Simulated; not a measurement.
# Timings for MgCu32O16: PBEsol and HSE06

The system is a supercell of composition MgCu32O16 with a charge of +1 per cell. A run at the HSE06 level (49 atoms, 1×1×1 shifted k mesh) needed 35 s, on one NVIDIA GB200 GPU and 8 threads of an Arm Neoverse V2. Every run below took under a minute.

Cell: 49 atoms, edges of 8.445 Å, angles of 90°, 12.29 Å³ per atom. Single point with forces, populations and analysis of states, computed with an electronic-structure code. Settings: plane waves to 420 eV with PAW; a 1×1×1 shifted k mesh; spin-polarised; symmetry off. HSE06 took 35 s on one NVIDIA GB200 GPU and 8 threads of an Arm Neoverse V2. Result: gap 0.55 eV, largest force 0.269 eV/Å, net moment 1.00 μB.

At one k point in this cell, the results of HSE06 may be off.

Starting cell: 49 atoms, edges of 8.445 Å, angles of 90°, 12.29 Å³ per atom. Its atoms' positions may differ from those above. Relaxation of the atoms, computed with an electronic-structure code. Further output: populations. Settings: plane waves to 420 eV with PAW; a 1×1×1 shifted k mesh; spin-polarised; symmetry off. PBEsol took 12 s on one NVIDIA GB200 GPU and 8 threads of an Arm Neoverse V2. Result: gap 0.05 eV, net moment 0.88 μB.

The HSE06 run was launched with `dft run in.yaml --threads 8 --pin off --max-ram 118750MiB --runs-dir r --events-out ev --progress --plain --backend cuda --devices 0, --max-vram 170GiB`.

Times are wall-clock times, each measured once on a shared host, where other jobs can slow it. Other jobs may have used the GPU too. The times of the program are those of a development build of December 2026. With spin, its times can include a search for a lower state. Gaps lie between the cell's highest filled and lowest empty level on the k mesh. The 1×1×1 mesh is coarse, and a denser one would cost more. Results belong to these settings; their convergence is not shown here.
